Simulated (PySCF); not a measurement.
# How long does PBE0 take for C5H5F3?

C5H5F3 (SMILES CC#CCC(F)(F)F) has 13 atoms, and is taken here as neutral and with spin multiplicity 1. An NMR calculation at the PBE0/pcSseg-1 level (161 basis functions) finished in 20 s in PySCF, on 1 thread of an Intel Xeon Platinum 8375C (Ice Lake).

Neighbour distances: C–F 1.34 to 1.35 Å, C–C 1.20 to 1.52 Å, C–H 1.09 Å. NMR calculations, computed with PySCF 2.14.0 (with in-house routines). Settings: density fitting.

| Method | Basis | Mean C shielding (ppm) | Mean H shielding (ppm) | HOMO–LUMO gap (eV) | Wall time | Hardware | Notes |
| --- | --- | --- | --- | --- | --- | --- | --- |
| BP86 | ANO-RCC-VDZP (137 functions) | 124.1 | 29.12 | 6.25 | 41 s | 1 thread, Arm Neoverse N1 | continuum solvent, cyclohexane; also field gradients |
| PBE0 | pcSseg-1 (161 functions) | 120.5 | 29.29 | 8.72 | 20 s | 1 thread, Intel Xeon Platinum 8375C (Ice Lake) |  |

No cost ratio is given, since the runs differ in hardware and settings.

Times are wall-clock times, each measured once on a host shared with other jobs, which makes it rough. The results hold for the settings shown, and need not be converged.
